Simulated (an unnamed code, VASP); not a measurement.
# RbMgF3: PBEsol and r²SCAN

The system is a crystal of composition RbMgF3. A relaxation of cell and atoms at the r²SCAN+rVV10 level (10 atoms, 6×6×6 k mesh) needed 21 s in the unnamed code, on 4 threads of an Arm Neoverse V1.

Starting cell: 10 atoms, space group Pm-3m, edges of 5.744 Å, angles of 60°, 13.40 Å³ per atom. Relaxation of cell and atoms, computed with the unnamed code. Further output: fields on a grid. Settings: plane waves to 500 eV with PAW; a 6×6×6 k mesh; no spin polarisation. r²SCAN+rVV10 took 21 s on 4 threads of an Arm Neoverse V1. Result: relaxed volume 13.18 Å³/atom, gap 8.37 eV.

The cell is the same as at the start above. Single point, run with VASP 6.6.1. Settings: plane waves to 600 eV with PAW (F, Mg, Rb_sv); a 4×4×4 k mesh; no spin polarisation; PBEsol. Result: gap 7.11 eV, pressure −0.5 GPa.

The r²SCAN+rVV10 run was launched with `dft run input.yaml --threads 4 --pin off --max-ram 4608MiB --backend cpu --events-out ev --progress --plain --runs-dir out`.

Times are wall-clock times, each measured once on a host shared with other jobs, which makes it rough. The unnamed code was a development build of December 2026, and later builds may differ in speed. Gaps are read on the k mesh, which can miss the band edges. Results belong to these settings; their convergence is not shown here.
